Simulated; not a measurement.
# What PBE and r²SCAN cost for Zr2H

The system is a crystal of composition Zr2H. A run at the r²SCAN level (6 atoms, 10×10×10 k mesh) needed 20 s, on 1 thread of an Intel Xeon 6975P-C (Granite Rapids). Every run below took under a minute.

Starting cell: 6 atoms, space group Fddd, edges of 5.805, 5.780 and 4.429 Å, angles of 67.8°, 67.2° and 44.9°, 15.93 Å³ per atom. Relaxation of cell and atoms, run with an electronic-structure code. Settings: plane waves to 420 eV with PAW; a 4×4×4 k mesh; no spin polarisation. PBE took 7.0 s on 1 thread of an Intel Xeon 6975P-C (Granite Rapids). Result: relaxed volume 15.83 Å³/atom, no gap.

Another cell: 6 atoms, space group I4_1/amd, edges of 5.502 Å, angles of 130°, 130° and 73.4°, 15.89 Å³ per atom. Single point with forces and stress, computed with an electronic-structure code. Settings: plane waves to 500 eV with PAW; a 10×10×10 k mesh; no spin polarisation. r²SCAN took 20 s on 1 thread of an Intel Xeon 6975P-C (Granite Rapids). Result: no gap, pressure 0.4 GPa, largest force 0.009 eV/Å.

The r²SCAN run was launched with `dft run input.yaml --threads 1 --pin off --max-ram 2560MiB --backend cpu --events-out ev --progress --plain --runs-dir out`.

Each time is the wall time of a single run on a shared host, where other jobs can slow it. The program was a development build of December 2026, and later builds may differ in speed. The results hold for the settings shown, and need not be converged.
